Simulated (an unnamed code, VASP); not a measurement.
# How long does HSE06 take for LaB6?

The system is a crystal of composition LaB6. A run at the HSE06 level (7 atoms, 4×4×4 k mesh) took 7.3 s in the unnamed code, on 8 threads of an Intel Xeon 6975P-C (Granite Rapids).

Cell: 7 atoms, space group Pm-3m, edges of 4.129 Å, angles of 90°, 10.06 Å³ per atom. Single points with forces and stress, run with the unnamed code. Settings: no spin polarisation.

| Method | Basis | k mesh | Gap (eV) | Pressure (GPa) | Largest force (eV/Å) | Wall time | Hardware |
| --- | --- | --- | --- | --- | --- | --- | --- |
| PBEsol | PAW (an earlier set), 420 eV | 4×4×4 | none | 0.2 | 0.074 | 0.79 s | 3 threads, Intel Xeon at 2.3 GHz |
| r²SCAN | PAW (an earlier set), 500 eV | 8×8×8 | none | 3.0 | 0.042 | 2.9 s | 4 threads, Intel Xeon Platinum 8259CL (Cascade Lake) |
| HSE06 | PAW (an earlier set), 420 eV | 4×4×4 | none | 1.5 | 0.117 | 7.3 s | 8 threads, Intel Xeon 6975P-C (Granite Rapids) |

No ratio to PBEsol is drawn for r²SCAN or HSE06, since the runs differ in hardware or settings.

Starting cell: 7 atoms, space group Pm-3m, edges of 4.154 Å, angles of 90°, 10.24 Å³ per atom. Relaxations of cell and atoms, computed with VASP 6.6.1. Settings: plane waves to 600 eV with PAW (B, La); an 8×8×8 k mesh; no spin polarisation. Each one ran with 1 MPI rank on an Intel Xeon 6975P-C (Granite Rapids).

| Method | Relaxed volume (Å³/atom) | Gap (eV) |
| --- | --- | --- |
| LDA | 9.84 | none |
| r²SCAN+rVV10 | 10.19 | none |

The cell relaxes to 10.19 Å³ per atom with r²SCAN+rVV10, against 9.84 with LDA.

The HSE06 run was launched with `dft run input.yaml --threads 8 --pin off --max-ram 22528MiB --backend cpu --events-out ev --progress --plain --runs-dir out`.

Times are wall-clock times, each measured once on a shared host, where other jobs can slow it. The times of the unnamed code are those of a development build of December 2026. Results belong to these settings; their convergence is not shown here.
